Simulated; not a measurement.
# The cost of calculations on Li2HF

The system is a periodic cell of composition Li2HF. A run at the HSE06 level (128 atoms, 1×1×1 k mesh) needed 52 s, on one NVIDIA H100 GPU and 2 threads of an AMD EPYC 7R13 (Zen 3). Every run below took under a minute.

Cell: 128 atoms, space group P1, edges of 11.336 Å, angles of 60°, 8.05 Å³ per atom. Single point with forces, populations and analysis of states, run with an electronic-structure code. Settings: plane waves to 420 eV with PAW; a 1×1×1 k mesh; no spin polarisation. HSE06 took 52 s on one NVIDIA H100 GPU and 2 threads of an AMD EPYC 7R13 (Zen 3). Result: gap 6.53 eV, largest force 0.023 eV/Å.

Starting cell: 128 atoms, space group P1, edges of 11.296 Å, angles of 60°, 7.96 Å³ per atom. Relaxation of the atoms and part of the cell, computed with an electronic-structure code. Further output: populations. Settings: plane waves to 420 eV with PAW; a 1×1×1 shifted k mesh; no spin polarisation. PBEsol took 31 s on one NVIDIA H100 GPU and 2 threads of an AMD EPYC 7R13 (Zen 3). Result: relaxed volume 8.05 Å³/atom, gap 5.12 eV.

The HSE06 run was launched with `dft run in.yaml --threads 2 --pin off --max-ram 30400MiB --runs-dir r --events-out ev --progress --plain --backend cuda --devices 0, --max-vram 18GiB`.

Times are wall-clock times, each measured once on a host shared with other jobs, which makes it rough. Other jobs may have used the GPU too. The program was a development build of December 2026, and later builds may differ in speed. Gaps are read on the k mesh, which can miss the band edges. Results belong to these settings; their convergence is not shown here.
